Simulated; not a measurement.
# BSi11HO24 at 3 levels of theory: results, times and hardware

The system is a supercell of composition BSi11HO24 with a charge of +1 per cell. A run at the HSE06 level (37 atoms, 1×1×1 shifted k mesh) needed 41 s, on 8 threads of an Intel Xeon Platinum 8559C (Emerald Rapids), building on an earlier run. Every run below took under a minute.

Cell: 37 atoms, edges of 7.454, 7.454 and 10.042 Å, angles of 70.3°, 70.3° and 71.4°, 13.00 Å³ per atom. Single points with forces, computed with an electronic-structure code. Settings: a 1×1×1 shifted k mesh; spin-polarised; total moment held. Each one ran with 8 threads of an Intel Xeon Platinum 8559C (Emerald Rapids).

| Method | Basis | Gap (eV) | Largest force (eV/Å) | Net moment (μB) | Wall time | Notes |
| --- | --- | --- | --- | --- | --- | --- |
| PBE | PAW (an earlier set), 550 eV | 0.13 | 0.028 | 1.00 | 6.2 s |  |
| r²SCAN | PAW (an earlier set), 500 eV | 0.17 | 0.373 | 1.00 | 8.0 s |  |
| HSE06 | PAW (an earlier set), 420 eV | 0.70 | 1.106 | 1.00 | 41 s | started from an earlier run; also populations, field gradients and analysis of states |

No ratio to PBE is drawn for r²SCAN or HSE06, since the runs differ in settings. At one k point in this cell, the results of HSE06 may be off.

The HSE06 run was launched with `dft run input.yaml --threads 8 --pin off --max-ram 19783MiB --backend cpu --events-out ev --progress --plain --runs-dir out`.

Times are wall-clock times, each measured once on a host shared with other jobs, which makes it rough. The program was a development build of December 2026, and later builds may differ in speed. With spin, its times can include a search for a lower state. Gaps lie between the cell's highest filled and lowest empty level on the k mesh. The 1×1×1 mesh is coarse, and a denser one would cost more. Results belong to these settings; their convergence is not shown here.
